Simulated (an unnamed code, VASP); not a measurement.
# The cost of calculations on BeLaGe

The system is a crystal of composition BeLaGe. A run at the r²SCAN level (6 atoms, 7×7×4 k mesh) needed 2.5 min in the unnamed code, on 1 thread of an AMD EPYC 7R13 (Zen 3), building on an earlier run.

Cell: 6 atoms, space group P6_3mc, edges of 4.351, 4.351 and 7.536 Å, angles of 90°, 90° and 60°, 20.59 Å³ per atom. Single point with forces and stress, computed with VASP 6.6.1. Settings: plane waves to 600 eV with PAW (Be, Ge_d, La); a 9×9×5 k mesh; no spin polarisation; PBE. Result: no gap, pressure 1.1 GPa, largest force 1.161 eV/Å.

The forces show that the atoms are well away from equilibrium.

Another cell: 6 atoms, space group P6_3mc, edges of 4.338, 4.338 and 7.514 Å, angles of 90°, 90° and 60°, 20.41 Å³ per atom. Single point with forces, stress, bands on a path, DOS, Bader charges, populations and fields on a grid, run with the unnamed code. Settings: plane waves to 500 eV with PAW; a 7×7×4 k mesh; no spin polarisation; started from an earlier run. r²SCAN took 2.5 min on 1 thread of an AMD EPYC 7R13 (Zen 3). Result: no gap, pressure 2.2 GPa, largest force 1.278 eV/Å.

The forces show that the atoms are well away from equilibrium.

The r²SCAN run was launched with `dft run input.yaml --threads 1 --pin off --max-ram 2560MiB --backend cpu --events-out ev --progress --plain --runs-dir out`.

Times are wall-clock times, each measured once on a shared host, where other jobs can slow it. The unnamed code was a development build of December 2026, and later builds may differ in speed. The results hold for the settings shown, and need not be converged.
